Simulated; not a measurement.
How long does r²SCAN take for C5H11FS?

C5H11FS (SMILES CSCC(C)CF) has 18 atoms, and is taken here as neutral and with spin multiplicity 1. A run at the r²SCAN-D4/def2-SVP level (157 basis functions) needed 2.7 s, on 4 threads of an Arm Neoverse V1. Every run below took under ten seconds.

Neighbour distances: C–S 1.82 Å, C–F 1.38 Å, C–C 1.52 to 1.53 Å, C–H 1.08 to 1.10 Å. Single points, run with an electronic-structure code. Hardware for each run: 4 threads of an Arm Neoverse V1.

Method     Basis                     Energy (hartree)  Wall time  Notes
r²SCAN-D4  def2-SVP (157 functions)  −694.64395        2.7 s      no search from other starts
HF         STO-3G (50 functions)     −684.66482        0.25 s

No ratio is drawn from the two times, since the runs differ in settings.

The r²SCAN-D4/def2-SVP run was launched with:
    dft run input.yaml --threads 4 --pin off --max-ram 7830MiB --events-out events.jsonl --progress --plain --runs-dir runs

Each time is the wall time of a single run on a shared host, where other jobs can slow it. The times of the program are those of a development build of December 2026. Unless noted, its times include a search for a lower state from other starts. The results hold for the settings shown, and need not be converged.
